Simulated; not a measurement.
# SiNHOF: results and run times by method

SiNHOF has 5 atoms, and is taken here with a charge of +1 and with spin multiplicity 1. A run at the r²SCAN-D4/def2-SVP level (65 basis functions) finished in 3.6 s, on 1 thread of an AMD EPYC (Zen 3). Every run below took under ten seconds.

Neighbour distances: Si–F 1.61 Å, N–O 1.11 Å, Si–H 1.51 Å. No bond of normal length joins SiHF and NO, which come within 1.81 Å. Single points, run with an electronic-structure code. Each one ran with 1 thread of an AMD EPYC (Zen 3).

| Method | Basis | Energy (hartree) | Wall time | Notes |
| --- | --- | --- | --- | --- |
| r²SCAN-D4 | def2-SVP (65 functions) | −519.10034 | 3.6 s | no search from other starts |
| HF | STO-3G (25 functions) | −511.41592 | 0.74 s |  |

No ratio is drawn from the two times, since the runs differ in settings.

The r²SCAN-D4/def2-SVP run was launched with `dft run input.yaml --threads 1 --pin off --max-ram 2610MiB --events-out events.jsonl --progress --plain --runs-dir runs`.

Each time is the wall time of a single run on a host shared with other jobs, which makes it rough. The times of the program are those of a development build of December 2026. Unless noted, its times include a search for a lower state from other starts. The results hold for the settings shown, and need not be converged.
